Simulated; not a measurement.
What PBE and HSE06 cost for Bi4Te3Se3

The system is a crystal of composition Bi4Te3Se3. A run at the HSE06 level (10 atoms, 4×4×2 k mesh) took 12 min, on 4 threads of an Intel Xeon at 2.7 GHz.

Starting cell: 10 atoms, space group Pm, edges of 4.289, 7.429 and 10.729 Å, angles of 103.3°, 90° and 90°, 33.26 Å³ per atom. Relaxations of cell and atoms, run with an electronic-structure code. Settings: a 6×4×2 k mesh; no spin polarisation. Hardware for each run: 4 threads of an AMD EPYC 7R43 (Zen 3).

Method  Basis        Relaxed volume (Å³/atom)  Gap (eV)  Wall time
PBE     PAW, 420 eV  34.29                     0.78      70 s
PBEsol  PAW, 420 eV  30.84                     0.42      2.2 min
r²SCAN  PAW, 500 eV  33.32                     1.06      3.5 min

No ratio to PBE is drawn for r²SCAN, since the runs differ in settings.

Another cell: 10 atoms, space group Pm, edges of 4.261, 7.375 and 10.120 Å, angles of 103.9°, 90° and 90°, 30.87 Å³ per atom. Single points with forces, stress and bands on a path, computed with an electronic-structure code. Settings: plane waves to 420 eV with PAW; no spin polarisation.

Method  k mesh  Gap (eV)  Pressure (GPa)  Largest force (eV/Å)  Wall time  Hardware
PBEsol  8×6×4   0.41      0.0             0.002                 87 s       4 threads, AMD EPYC 7R43 (Zen 3)
HSE06   4×4×2   0.89      0.9             0.327                 12 min     4 threads, Intel Xeon at 2.7 GHz

No cost ratio is given, since the runs differ in hardware and settings.

The HSE06 run was launched with:
    dft run input.yaml --threads 4 --pin off --max-ram 10240MiB --backend cpu --events-out ev --progress --plain --runs-dir out

Times are wall-clock times, each measured once on a host shared with other jobs, which makes it rough. The times of the program are those of a development build of December 2026. Gaps are read on the k mesh, which can miss the band edges. Results belong to these settings; their convergence is not shown here.
